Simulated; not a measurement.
# What HF and r²SCAN cost for LiGeNH2O

LiGeNH2O has 6 atoms, and is taken here as neutral and with spin multiplicity 1. A run at the r²SCAN-D4/def2-SVP level (79 basis functions) took 6.0 s, on 2 threads of an Intel Xeon at 2.5 GHz (Skylake/Cascade Lake). Every run below took under ten seconds.

Neighbour distances include: Ge–O 1.58 Å, Li–Ge 3.08 Å, Li–O 1.81 Å, Li–N 1.75 Å. Single points, computed with an electronic-structure code. Each one ran with 2 threads of an Intel Xeon at 2.5 GHz (Skylake/Cascade Lake).
- r²SCAN-D4 (def2-SVP, 79 functions; no search from other starts): 6.0 s; energy −2215.27367 hartree, HOMO–LUMO gap 0.02 eV
- HF (STO-3G, 35 functions): 1.4 s; energy −2187.86476 hartree

No ratio is drawn from the two times, since the runs differ in settings.

The r²SCAN-D4/def2-SVP run was launched with `dft run input.yaml --threads 2 --pin off --max-ram 4350MiB --events-out events.jsonl --progress --plain --runs-dir runs`.

Times are wall-clock times, each measured once on a host shared with other jobs, which makes it rough. The times of the program are those of a development build of December 2026. Unless noted, its times include a search for a lower state from other starts. The results hold for the settings shown, and need not be converged.
